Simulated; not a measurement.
Timings for NaSiH4O: PBE, CCSD(T) and more

NaSiH4O has 7 atoms, and is taken here with a charge of +1 and with spin multiplicity 1. A run at the CCSD(T)/def2-TZVPP level (161 basis functions) needed 30 s, on 2 threads of an Arm Neoverse V1. Every run below took under a minute.

Neighbour distances include: Na–Si 3.25 Å, Na–O 2.23 Å, Si–H 1.55 Å, Na–H 2.40 Å. Single points, run with an electronic-structure code. Settings: def2-TZVPP (161 functions). Each one ran with 2 threads of an Arm Neoverse V1.

Method     Energy (hartree)  Correlation energy (hartree)  HOMO–LUMO gap (eV)  Wall time  Notes
PBE-D4     −528.86627        –                             –                   1.7 s
r²SCAN-D4  −529.11682        –                             –                   3.5 s
B3LYP-D4   −529.26545        –                             –                   2.5 s
PBE0-D4    −528.91061        –                             4.11                2.2 s
ωB97M-V    −529.15223        –                             –                   8.5 s
CCSD(T)    −528.39796        −0.58450                      –                   30 s       7 frozen orbitals

With matching settings and hardware, r²SCAN-D4 took about 2.1 times as long as PBE-D4, ωB97M-V about 5.1 times and CCSD(T) about 18 times.

The CCSD(T) run was launched with:
    dft run in.yaml --threads 2 --pin off --events-out ev --progress --plain --max-ram 4352MiB

Times are wall-clock times, each measured once on a host shared with other jobs, which makes it rough. The program was a development build of December 2026, and later builds may differ in speed. Unless noted, its times include a search for a lower state from other starts. The results hold for the settings shown, and need not be converged.
